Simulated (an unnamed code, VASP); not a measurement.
# How long does r²SCAN take for Cs2SnSb2?

The system is a crystal of composition Cs2SnSb2. A relaxation of cell and atoms at the r²SCAN+rVV10 level (5 atoms, 6×6×4 k mesh) finished in 95 min in VASP, with 1 MPI rank on an AMD EPYC (Zen 5).

Starting cell: 5 atoms, space group P-3m1, edges of 5.364, 5.364 and 8.178 Å, angles of 90°, 90° and 120°, 40.76 Å³ per atom. Relaxation of cell and atoms, run with VASP 6.6.1. Settings: plane waves to 550 eV with PAW (Cs_sv, Sb, Sn_d); a 6×6×4 k mesh; no spin polarisation. r²SCAN+rVV10 took 95 min with 1 MPI rank on an AMD EPYC (Zen 5). Result: relaxed volume 40.82 Å³/atom, no gap.

The time of r²SCAN+rVV10 includes a first relaxation with PBE, which took 21 min.

Starting cell: 5 atoms, space group P-3m1, edges of 5.214, 5.214 and 8.642 Å, angles of 90°, 90° and 120°, 40.69 Å³ per atom. Relaxation of cell and atoms, computed with the unnamed code. Settings: plane waves to 420 eV with PAW; a 6×6×4 k mesh; no spin polarisation; PBEsol. Result: relaxed volume 40.76 Å³/atom, no gap.

Each step of the r²SCAN+rVV10 run was launched with `mpirun -np 1 vasp_std > vasp.out`.

Times are wall-clock times, each measured once on a shared host, where other jobs can slow it. The unnamed code was a development build of December 2026. The results hold for the settings shown, and need not be converged.
